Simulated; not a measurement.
# The cost of calculations on LiIn64P64

The system is a supercell of composition LiIn64P64 with a charge of +1 per cell. A run at the HSE06 level (129 atoms, 1×1×1 shifted k mesh) took 1.8 min, on one NVIDIA H100 GPU and 4 threads of an AMD EPYC 7R13 (Zen 3). Every run below took under five minutes.

Cell: 129 atoms, edges of 16.711 Å, angles of 60°, 25.58 Å³ per atom. Single points with forces, computed with an electronic-structure code. Settings: a 1×1×1 shifted k mesh; no spin polarisation. Each run used one NVIDIA H100 GPU and 4 threads of an AMD EPYC 7R13 (Zen 3).

| Method | Basis | Gap (eV) | Largest force (eV/Å) | Wall time |
| --- | --- | --- | --- | --- |
| r²SCAN | PAW (an earlier set), 500 eV | 1.48 | 0.055 | 11 s |
| HSE06 | PAW (an earlier set), 420 eV | – | 0.064 | 1.8 min |

No ratio is drawn from the two times, since the runs differ in settings. At one k point in this cell, the results of HSE06 may be off.

Times are wall-clock times, each measured once on a shared host, where other jobs can slow it. Other jobs may have used the GPU too. The times of the program are those of a development build of December 2026. Gaps lie between the cell's highest filled and lowest empty level on the k mesh. Results belong to these settings; their convergence is not shown here.
